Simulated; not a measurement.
# Timings for C2H6F2Sn: PBE, CCSD(T) and more

C2H6F2Sn (SMILES FC[CH](F)[SnH3]) has 11 atoms, and is taken here as neutral and with spin multiplicity 1. A run at the CCSD(T)/def2-TZVPP level (258 basis functions) needed 5.4 min, on 4 threads of an Arm Neoverse V1.

Neighbour distances include: Sn–C 2.18 Å, C–F 1.38 to 1.39 Å, C–C 1.49 Å, Sn–H 1.70 to 1.71 Å. Single points, run with an electronic-structure code. Settings: core potential. Each run used 4 threads of an Arm Neoverse V1.

| Method | Basis | Energy (hartree) | Correlation energy (hartree) | HOMO–LUMO gap (eV) | Dipole (D) | Wall time | Notes |
| --- | --- | --- | --- | --- | --- | --- | --- |
| PBE-D4 | def2-TZVPP (258 functions) | −493.58323 | – | 6.03 | 2.19 | 2.7 s | also forces |
| r²SCAN-D4 | def2-TZVPP (258 functions) | −493.83133 | – | 6.71 | 2.33 | 5.5 s | also forces |
| B3LYP-D4 | def2-TZVPP (258 functions) | −493.97330 | – | 7.68 | 2.46 | 5.5 s | also forces |
| PBE0-D4 | def2-TZVPP (258 functions) | −493.60420 | – | 8.14 | – | 3.1 s |  |
| ωB97X-V | def2-TZVPP (258 functions) | −493.77632 | – | 12.19 | – | 8.0 s |  |
| B2PLYP | def2-TZVPP (258 functions) | −493.48708 | – | – | – | 6.5 s | 8 frozen orbitals |
| MP2 | def2-QZVPP (490 functions) | −492.99777 | −1.45796 | – | – | 24 s | 8 frozen orbitals |
| CCSD(T) | def2-TZVPP (258 functions) | −492.76753 | −1.24179 | – | – | 5.4 min | 8 frozen orbitals |

With matching settings and hardware, r²SCAN-D4/def2-TZVPP took about 2.1 times as long as PBE-D4/def2-TZVPP, and B3LYP-D4/def2-TZVPP about 2.1 times. No ratio to PBE-D4/def2-TZVPP is drawn for the other higher levels, since the runs differ in settings.

The CCSD(T)/def2-TZVPP run was launched with `dft run in.yaml --threads 4 --pin off --events-out ev --progress --plain --max-ram 10444MiB`.

Times are wall-clock times, each measured once on a shared host, where other jobs can slow it. The times of the program are those of a development build of December 2026. Unless noted, its times include a search for a lower state from other starts. Results belong to these settings; their convergence is not shown here.
